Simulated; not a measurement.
# C2H5FOSe at 8 levels of theory: results, times and hardware

C2H5FOSe (SMILES COC(F)[SeH]) has 10 atoms, and is taken here as neutral and with spin multiplicity 1. A run at the CCSD(T)/def2-TZVPP level (242 basis functions) finished in 3.9 min, on 4 threads of an Arm Neoverse V2. Every run below took under five minutes.

Neighbour distances include: C–Se 1.96 Å, C–F 1.38 Å, C–O 1.36 to 1.42 Å, Se–H 1.47 Å. Single points, computed with an electronic-structure code. Each run used 4 threads of an Arm Neoverse V2.

| Method | Basis | Energy (hartree) | Correlation energy (hartree) | HOMO–LUMO gap (eV) | Dipole (D) | Wall time | Notes |
| --- | --- | --- | --- | --- | --- | --- | --- |
| PBE-D4 | def2-TZVPP (242 functions) | −2655.29407 | – | 4.62 | 2.56 | 2.9 s | also forces |
| r²SCAN-D4 | def2-TZVPP (242 functions) | −2655.79105 | – | 5.13 | 2.69 | 5.5 s | also forces |
| PBE0-D4 | def2-TZVPP (242 functions) | −2655.37733 | – | 6.74 | – | 3.7 s |  |
| ωB97M-V | def2-TZVPP (242 functions) | −2655.70309 | – | 10.91 | 2.64 | 12 s | also forces |
| ωB97X-V | def2-TZVPP (242 functions) | −2655.62478 | – | 11.24 | – | 8.5 s |  |
| B2PLYP | def2-TZVPP (242 functions) | −2655.37188 | – | – | – | 6.0 s | 13 frozen orbitals |
| MP2 | def2-QZVPP (467 functions) | −2654.40225 | −1.47063 | – | – | 34 s | 13 frozen orbitals |
| CCSD(T) | def2-TZVPP (242 functions) | −2654.04362 | −1.17091 | – | – | 3.9 min | 13 frozen orbitals |

With matching settings and hardware, r²SCAN-D4/def2-TZVPP took about 1.9 times as long as PBE-D4/def2-TZVPP, and ωB97M-V/def2-TZVPP about 4.0 times. No ratio to PBE-D4/def2-TZVPP is drawn for the other higher levels, since the runs differ in settings.

The CCSD(T)/def2-TZVPP run was launched with `dft run in.yaml --threads 4 --pin off --events-out ev --progress --plain --max-ram 10444MiB`.

Times are wall-clock times, each measured once on a host shared with other jobs, which makes it rough. The times of the program are those of a development build of December 2026. Unless noted, its times include a search for a lower state from other starts. The results hold for the settings shown, and need not be converged.
